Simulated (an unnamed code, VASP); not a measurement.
# What PBE and PBE0 cost for GaAs

The system is a periodic cell of composition GaAs. A run at the PBE0 level (32 atoms, 1×1×1 shifted k mesh) took 21 min in VASP, with 1 MPI rank on an Intel Xeon.

Cell: 32 atoms, space group F-43m, edges of 9.814 Å, angles of 109.5°, 22.74 Å³ per atom. Single points with forces, computed with the unnamed code. Settings: no spin polarisation.

| Method | Basis | k mesh | Gap (eV) | Pressure (GPa) | Notes |
| --- | --- | --- | --- | --- | --- |
| LDA | PAW (an earlier set), 420 eV | 1×1×1 shifted | 1.94 | – |  |
| PBE | PAW (an earlier set), 420 eV | 2×2×2 shifted | 2.08 | – |  |
| r²SCAN | PAW, 500 eV | 2×2×2 shifted | 2.43 | 0.1 | also stress |

No ratio to PBE is drawn for r²SCAN, since the runs differ in hardware and settings.

Another cell: 32 atoms, space group F-43m, edges of 9.812 Å, angles of 109.5°, 22.72 Å³ per atom. Single points, computed with VASP 6.6.1. Settings: no spin polarisation. Each one ran with 1 MPI rank on an Intel Xeon.

| Method | Basis | k mesh | Gap (eV) | Pressure (GPa) | Wall time | Notes |
| --- | --- | --- | --- | --- | --- | --- |
| PBE | PAW (As, Ga_d), 500 eV | 1×1×1 | – | 3.2 | 3.4 min | also fields on a grid |
| PBE0 | PAW (As, Ga_d), 400 eV | 1×1×1 shifted | 3.84 | 0.2 | 21 min | PRECFOCK = Fast; symmetry off |

No ratio is drawn from the two times, since the runs differ in settings. The time of PBE0 includes a first step with PBE, which took 2.8 min.

Each step of the PBE0 run was launched with `mpirun -np 1 vasp_std > vasp.out`.

Times are wall-clock times, each measured once on a shared host, where other jobs can slow it. The unnamed code was a development build of December 2026. Gaps are read on the k mesh, which can miss the band edges. The 1×1×1 mesh is coarse, and a denser one would cost more. The results hold for the settings shown, and need not be converged.
